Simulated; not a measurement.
# BSO2: results and run times by method

BSO2 (SMILES O=BS[O-]) has 4 atoms, and is taken here with a charge of −1 and with spin multiplicity 1. A run at the CCSD(T)/def2-SVPD level (93 basis functions) took 16 s, on 1 thread of an Intel Xeon at 2.5 GHz (Skylake/Cascade Lake).

Neighbour distances: S–O 1.60 Å, B–S 1.77 Å, B–O 1.23 Å. Single points, run with an electronic-structure code. Each one ran with 1 thread of an Intel Xeon at 2.5 GHz (Skylake/Cascade Lake).
- MP2 (def2-TZVPPD, 168 functions; 8 frozen orbitals): 13 s; energy −572.83251 hartree, correlation energy −0.74762 hartree
- CCSD(T) (def2-SVPD, 93 functions; 8 frozen orbitals): 16 s; energy −572.38951 hartree, correlation energy −0.64873 hartree

No ratio is drawn from the two times, since the runs differ in settings. A busy host probably lengthened the runs of MP2/def2-TZVPPD and CCSD(T)/def2-SVPD.

Another geometry was used too. Neighbour distances: S–O 1.58 Å, B–S 1.75 Å, B–O 1.21 Å. Single point, computed with an electronic-structure code. Settings: def2-SVPD (93 functions); no search from other starts. r²SCAN-D4 took 4.8 s on 1 thread of an Intel Xeon at 2.5 GHz (Skylake/Cascade Lake). Result: energy −573.21391 hartree.

A busy host probably lengthened the run of r²SCAN-D4.

The CCSD(T)/def2-SVPD run was launched with `dft run input.yaml --threads 1 --pin off --max-ram 2610MiB --events-out events.jsonl --progress --plain --runs-dir runs`.

Times are wall-clock times, each measured once on a host shared with other jobs, which makes it rough. The times of the program are those of a development build of December 2026. Unless noted, its times include a search for a lower state from other starts. Results belong to these settings; their convergence is not shown here.
